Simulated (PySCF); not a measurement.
# CeHO2: results and run times by method

CeHO2 has 4 atoms, and is taken here as neutral and with spin multiplicity 1. A run at the B3LYP level (66 basis functions) took 2.1 s in PySCF, on 2 threads of an Arm Neoverse V1, building on an earlier run. Every run below took under ten seconds.

Neighbour distances: Ce–O 1.90 to 2.16 Å, O–H 0.96 Å. Single points with forces, computed with PySCF 2.14.0. Settings: Ce lcecp-1-SVP with ECP47, O def2-SVP, H def2-SVP (66 functions); density fitting; one f electron in the core, outside the multiplicity; started from an earlier run. Each one ran with 2 threads of an Arm Neoverse V1.
- TPSS: 3.4 s; energy −183.27321 hartree, HOMO–LUMO gap 2.78 eV, dipole 5.66 D
- B3LYP: 2.1 s; energy −183.25581 hartree, HOMO–LUMO gap 4.00 eV, dipole 5.95 D

No ratio is drawn from the two times, because of a start from an earlier run.

The B3LYP run was launched with `OMP_NUM_THREADS=2 python run.py`.

Each time is the wall time of a single run on a shared host, where other jobs can slow it. Results belong to these settings; their convergence is not shown here.
